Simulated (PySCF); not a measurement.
The cost of calculations on C6H6FO2

C6H6FO2 (SMILES C=CC(C(=C)F)C(=O)[O-]) has 15 atoms, and is taken here with a charge of −1 and with spin multiplicity 1. An NMR calculation at the PBE0/pcSseg-1 level (183 basis functions) finished in 22 s in PySCF, on 1 thread of an Arm Neoverse V2. Every run below took under a minute.

Neighbour distances: C–F 1.36 Å, C–O 1.23 to 1.25 Å, C–C 1.33 to 1.60 Å, C–H 1.09 to 1.10 Å. TDDFT calculation with polarisability, computed with PySCF 2.14.0 (with in-house routines). Settings: def2-SVPD (237 functions); density fitting; continuum solvent, chloroform. ωB97X-D (6 singlets) took 47 s on 1 thread of an Arm Neoverse V2. Result: lowest singlet excitation 5.79 eV, HOMO–LUMO gap 9.92 eV.

The geometry is the same as above. NMR calculation, run with PySCF 2.14.0 (with in-house routines). Settings: pcSseg-1 (183 functions); density fitting; continuum solvent, cyclohexane. PBE0 took 22 s on 1 thread of an Arm Neoverse V2. Result: mean C shielding 55.0 ppm, mean H shielding 26.37 ppm, HOMO–LUMO gap 5.88 eV.

Times are wall-clock times, each measured once on a host shared with other jobs, which makes it rough. Results belong to these settings; their convergence is not shown here.
